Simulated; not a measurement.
# The cost of calculations on GeSiNH6Cl

GeSiNH6Cl has 10 atoms, and is taken here with a charge of +1 and with spin multiplicity 2. A run at the PBE0-DH/def2-mTZVPP level (144 basis functions) took 17 s, on 4 threads of an Arm Neoverse V1.

Neighbour distances include: Ge–N 1.86 Å, Si–Cl 2.10 Å, Si–N 1.72 Å, Ge–H 1.54 Å. Single point, computed with an electronic-structure code. Settings: def2-TZVPD (234 functions); unrestricted. PBE0 took 14 s on 2 threads of an Intel Xeon 6975P-C (Granite Rapids). Result: energy −2884.22726 hartree.

Another geometry was used too. Neighbour distances include: Ge–N 1.85 Å, Si–Cl 2.07 Å, Si–N 1.70 Å, Ge–H 1.53 to 1.54 Å. Single point with forces, computed with an electronic-structure code. Settings: def2-mTZVPP (144 functions); unrestricted. PBE0-DH (20 frozen orbitals) took 17 s on 4 threads of an Arm Neoverse V1. Result: energy −2884.05637 hartree.

The PBE0-DH/def2-mTZVPP run was launched with `dft run in.yaml --threads 4 --pin off --events-out ev --progress --plain --max-ram 10444MiB`.

Each time is the wall time of a single run on a host shared with other jobs, which makes it rough. The times of the program are those of a development build of December 2026. Unless noted, its times include a search for a lower state from other starts. Results belong to these settings; their convergence is not shown here.
